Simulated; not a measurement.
# The cost of calculations on K8Mg7ZnF24

The system is a periodic cell of composition K8Mg7ZnF24. A run at the HSE06 level (40 atoms, 1×1×1 k mesh) needed 46 s, on 7 threads of an Arm Neoverse V2. Every run below took under a minute.

Cell: 40 atoms, space group Pm-3m, edges of 7.999 Å, angles of 90°, 12.79 Å³ per atom. Single point with forces, populations and analysis of states, run with an electronic-structure code. Settings: plane waves to 420 eV with PAW; a 1×1×1 k mesh; no spin polarisation. HSE06 took 46 s on 7 threads of an Arm Neoverse V2. Result: gap 9.13 eV, largest force 0.076 eV/Å.

Starting cell: 40 atoms, edges of 7.997 Å, angles of 90°, 12.79 Å³ per atom. Relaxation of the atoms and part of the cell, computed with an electronic-structure code. Further output: populations. Settings: plane waves to 420 eV with PAW; a 1×1×1 shifted k mesh; no spin polarisation; symmetry off. PBEsol took 17 s on 7 threads of an Arm Neoverse V2. Result: relaxed volume 12.79 Å³/atom, gap 7.07 eV.

The HSE06 run was launched with `dft run in.yaml --threads 7 --pin off --max-ram 13300MiB --runs-dir r --events-out ev --progress --plain`.

Times are wall-clock times, each measured once on a host shared with other jobs, which makes it rough. The program was a development build of December 2026, and later builds may differ in speed. Gaps are read on the k mesh, which can miss the band edges. The 1×1×1 mesh is coarse, and a denser one would cost more. Results belong to these settings; their convergence is not shown here.
